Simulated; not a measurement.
# Ca2H6O5: results and run times by method

Ca2H6O5 has 13 atoms, and is taken here with a charge of +1 and with spin multiplicity 2. A run at the PBE0-D4/def2-TZVP level (263 basis functions) needed 42 s, on 4 threads of an Arm Neoverse V1. Every run below took under a minute.

Neighbour distances: Ca–Ca 3.39 Å, Ca–O 2.02 to 2.38 Å, Ca–H 2.31 Å, O–H 0.96 to 1.03 Å. Single points, computed with an electronic-structure code. Settings: def2-TZVP (263 functions); unrestricted; no search from other starts. Each one ran with 4 threads of an Arm Neoverse V1.

| Method | Energy (hartree) | Wall time | Notes |
| --- | --- | --- | --- |
| PBE-D4 | −1734.27785 | 20 s | started from an earlier run |
| PBE0-D4 | −1734.33281 | 42 s |  |
| r²SCANh-D4 | −1734.82024 | 57 s | started from an earlier run |

No ratio to PBE-D4 is drawn for PBE0-D4 or r²SCANh-D4, because of different settings or a start from an earlier run.

The PBE0-D4 run was launched with `dft run in.yaml --threads 4 --pin off --events-out ev --progress --plain --max-ram 4787MiB`.

Times are wall-clock times, each measured once on a shared host, where other jobs can slow it. The program was a development build of December 2026, and later builds may differ in speed. Results belong to these settings; their convergence is not shown here.
